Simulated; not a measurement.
# Timings for LiAlH: PBE and CCSD(T)

LiAlH has 3 atoms, and is taken here as neutral and with spin multiplicity 2. A run at the CCSD(T)/def2-TZVPD level (64 basis functions) took 6.7 s, on 1 thread of an AMD EPYC 9R45 (Zen 5). Every run below took under ten seconds.

Neighbour distances: Li–Al 2.81 Å. No bond of normal length joins LiAl and H, which come within 2.75 Å. Single point with forces, run with an electronic-structure code. Settings: def2-TZVPD (64 functions); unrestricted. CCSD(T) took 6.7 s on 1 thread of an AMD EPYC 9R45 (Zen 5). Result: energy −249.94749 hartree, correlation energy −0.12047 hartree.

⟨S²⟩ of the unrestricted determinant reaches 1.19, against 0.75 for a pure spin state. The T1 diagnostic reaches 0.091, so coupled cluster is less dependable here than usual.

Another geometry was used too. Neighbour distances: Li–Al 2.94 Å. No bond of normal length joins LiAl and H, which come within 1.92 Å. Single point with forces, run with an electronic-structure code. Settings: def2-TZVP (57 functions); unrestricted. PBE-D4 took 3.9 s on 1 thread of an Arm Neoverse V2. Result: energy −250.31738 hartree, dipole 4.64 D.

The CCSD(T)/def2-TZVPD run was launched with `dft run input.yaml --threads 1 --pin off --max-ram 2560MiB --backend cpu --events-out ev --progress --plain --runs-dir out`.

Each time is the wall time of a single run on a host shared with other jobs, which makes it rough. The times of the program are those of a development build of December 2026. Unless noted, its times include a search for a lower state from other starts. Results belong to these settings; their convergence is not shown here.
